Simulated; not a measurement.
# Timings for C2H8B2OSi: PBE, CCSD(T) and more

C2H8B2OSi (SMILES BC(O)=C(B)[SiH3]) has 14 atoms, and is taken here as neutral and with spin multiplicity 1. A run at the CCSD(T)/def2-TZVPP level (309 basis functions) finished in 3.9 min, on 4 threads of an Intel Xeon 6975P-C (Granite Rapids). Every run below took under five minutes.

Neighbour distances include: Si–C 1.88 Å, C–O 1.37 Å, C–C 1.35 Å, B–C 1.53 Å. Single points, computed with an electronic-structure code. Each one ran with 4 threads of an Intel Xeon 6975P-C (Granite Rapids).

| Method | Basis | Energy (hartree) | Correlation energy (hartree) | HOMO–LUMO gap (eV) | Dipole (D) | Wall time | Notes |
| --- | --- | --- | --- | --- | --- | --- | --- |
| PBE-D4 | def2-TZVPP (309 functions) | −495.03691 | – | 2.59 | 0.87 | 2.5 s | also forces |
| r²SCAN-D4 | def2-TZVPP (309 functions) | −495.31161 | – | 2.96 | 0.96 | 3.6 s | also forces |
| B3LYP-D4 | def2-TZVPP (309 functions) | −495.51876 | – | 4.14 | 0.99 | 4.4 s | also forces |
| PBE0-D4 | def2-TZVPP (309 functions) | −495.08929 | – | 4.52 | – | 2.5 s |  |
| ωB97X-V | def2-TZVPP (309 functions) | −495.35360 | – | 8.79 | – | 6.0 s |  |
| B2PLYP | def2-TZVPP (309 functions) | −495.16017 | – | – | – | 6.0 s | 10 frozen orbitals |
| MP2 | def2-QZVPP (595 functions) | −494.54681 | −0.94272 | – | – | 27 s | 10 frozen orbitals |
| CCSD(T) | def2-TZVPP (309 functions) | −494.56517 | −0.97955 | – | – | 3.9 min | 10 frozen orbitals |

With matching settings and hardware, r²SCAN-D4/def2-TZVPP took about 1.4 times as long as PBE-D4/def2-TZVPP, and B3LYP-D4/def2-TZVPP about 1.8 times. No ratio to PBE-D4/def2-TZVPP is drawn for the other higher levels, since the runs differ in settings.

The CCSD(T)/def2-TZVPP run was launched with `dft run in.yaml --threads 4 --pin off --events-out ev --progress --plain --max-ram 10444MiB`.

Each time is the wall time of a single run on a shared host, where other jobs can slow it. The times of the program are those of a development build of December 2026. Unless noted, its times include a search for a lower state from other starts. The results hold for the settings shown, and need not be converged.
